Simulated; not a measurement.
# What PBE and HSE06 cost for Ge3N4

The system is a periodic cell of composition Ge3N4. A run at the HSE06 level (28 atoms, 1×1×1 shifted k mesh) took 12 s, on 8 threads of an Intel Xeon Platinum 8375C (Ice Lake). Every run below took under a minute.

Cell: 28 atoms, edges of 8.131, 8.131 and 6.229 Å, angles of 90°, 90° and 120°, 12.74 Å³ per atom. Single points with forces, run with an electronic-structure code. Settings: plane waves to 420 eV with PAW (an earlier set); no spin polarisation. Each run used 8 threads of an Intel Xeon Platinum 8375C (Ice Lake).
- LDA (1×1×1 shifted mesh): 1.3 s; gap 3.81 eV, largest force 0.068 eV/Å
- PBE (1×1×1 mesh): 1.2 s; gap 1.77 eV, largest force 0.357 eV/Å
- HSE06 (1×1×1 shifted mesh): 12 s; gap 5.54 eV, largest force 0.087 eV/Å

No ratio to PBE is drawn for HSE06, since the runs differ in settings. The gap is 1.73 eV wider with HSE06 than with LDA.

The HSE06 run was launched with `dft run input.yaml --threads 8 --pin off --max-ram 18841MiB --backend cpu --events-out ev --progress --plain --runs-dir out`.

Each time is the wall time of a single run on a shared host, where other jobs can slow it. The times of the program are those of a development build of December 2026. Gaps are read on the k mesh, which can miss the band edges. The 1×1×1 mesh is coarse, and a denser one would cost more. The results hold for the settings shown, and need not be converged.
